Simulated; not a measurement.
# Timings for CAlO: PBE, RPA@PBE and more

CAlO has 3 atoms, and is taken here with a charge of +1 and with spin multiplicity 1. A run at the RPA@PBE/cc-pVTZ level (94 basis functions) needed 31 s, on 1 thread of an AMD EPYC 7R13 (Zen 3).

Neighbour distances: Al–O 1.60 Å, Al–C 1.97 Å. Single points, computed with an electronic-structure code. Settings: unrestricted.

| Method | Basis | Energy (hartree) | Correlation energy (hartree) | Wall time | Hardware | Notes |
| --- | --- | --- | --- | --- | --- | --- |
| BLYP | cc-pVTZ (94 functions) | −355.22315 | – | 26 s | 1 thread, AMD EPYC 7R13 (Zen 3) |  |
| PBE | cc-pVTZ (94 functions) | −354.95702 | – | 32 s | 1 thread, AMD EPYC 7R13 (Zen 3) |  |
| r²SCAN | cc-pVTZ (94 functions) | −355.13913 | – | 65 s | 1 thread, AMD EPYC 7R13 (Zen 3) |  |
| HF | cc-pVTZ (94 functions) | −354.22110 | – | 17 s | 1 thread, AMD EPYC 7R13 (Zen 3) |  |
| B3LYP | cc-pVTZ (94 functions) | −355.23884 | – | 20 s | 1 thread, AMD EPYC 7R13 (Zen 3) |  |
| PBE0 | cc-pVTZ (94 functions) | −354.97379 | – | 22 s | 1 thread, AMD EPYC 7R13 (Zen 3) |  |
| ωB97M-V | cc-pVTZ (94 functions) | −355.16945 | – | 37 s | 1 thread, AMD EPYC 7R13 (Zen 3) |  |
| B2PLYP | cc-pVTZ (94 functions) | −355.02228 | – | 19 s | 1 thread, AMD EPYC 7R13 (Zen 3) | 7 frozen orbitals |
| MP2 | cc-pVDZ (46 functions) | −354.39503 | −0.23105 | 9.0 s | 1 thread, Arm Neoverse V1 | 7 frozen orbitals |
| RPA@PBE | cc-pVTZ (94 functions) | −354.76771 | −0.65885 | 31 s | 1 thread, AMD EPYC 7R13 (Zen 3) | 7 frozen orbitals |

No ratio to PBE/cc-pVTZ is drawn for the higher levels, because of different hardware or settings or searches for a lower state. ⟨S²⟩ of the unrestricted determinant reaches 1.77, against 0.00 for a pure spin state. A busy host probably lengthened several of these runs.

The RPA@PBE/cc-pVTZ run was launched with `dft run in.yaml --threads 1 --pin off --events-out ev --progress --plain --max-ram 2816MiB --backend cpu`.

Times are wall-clock times, each measured once on a shared host, where other jobs can slow it. The program was a development build of December 2026, and later builds may differ in speed. Unless noted, its times include a search for a lower state from other starts. Results belong to these settings; their convergence is not shown here.
